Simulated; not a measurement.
# The cost of calculations on Ba3TiS5

The system is a crystal of composition Ba3TiS5. A run at the HSE06 level (18 atoms, 4×4×4 k mesh) took 7.9 min, on one NVIDIA H100 GPU and 4 threads of an AMD EPYC 7R13 (Zen 3). Every run below took under ten minutes.

Cell: 18 atoms, space group I4/mcm, edges of 9.191 Å, angles of 125°, 125° and 81.6°, 27.88 Å³ per atom. Single points with forces, stress and bands on a path, run with an electronic-structure code. Settings: a 4×4×4 k mesh; no spin polarisation. Hardware for each run: one NVIDIA H100 GPU and 4 threads of an AMD EPYC 7R13 (Zen 3).

| Method | Basis | Gap (eV) | Pressure (GPa) | Largest force (eV/Å) | Wall time | Notes |
| --- | --- | --- | --- | --- | --- | --- |
| PBE | PAW, 420 eV | 1.47 | 0.4 | 0.134 | 19 s | also fields on a grid |
| r²SCAN | PAW, 500 eV | 1.72 | 0.0 | 0.003 | 28 s |  |
| HSE06 | PAW, 420 eV | 2.25 | −0.5 | 0.158 | 7.9 min |  |
| PBE0 | PAW, 420 eV | 2.94 | −0.5 | 0.174 | 6.4 min |  |

No ratio to PBE is drawn for r²SCAN, HSE06 or PBE0, since the runs differ in settings. From PBE to HSE06 the gap goes from 1.47 to 2.25 eV.

Starting cell: 18 atoms, space group I4/mcm, edges of 9.204 Å, angles of 124.9°, 124.9° and 81.8°, 28.06 Å³ per atom. Relaxation of cell and atoms, computed with an electronic-structure code. Further output: fields on a grid. Settings: plane waves to 500 eV with PAW; a 4×4×4 k mesh; no spin polarisation. r²SCAN took 27 s on one NVIDIA H100 GPU and 4 threads of an AMD EPYC 7R13 (Zen 3). Result: relaxed volume 27.88 Å³/atom, gap 1.72 eV.

Each time is the wall time of a single run on a host shared with other jobs, which makes it rough. Other jobs may have used the GPU too. The program was a development build of December 2026, and later builds may differ in speed. Gaps are read on the k mesh, which can miss the band edges. The results hold for the settings shown, and need not be converged.
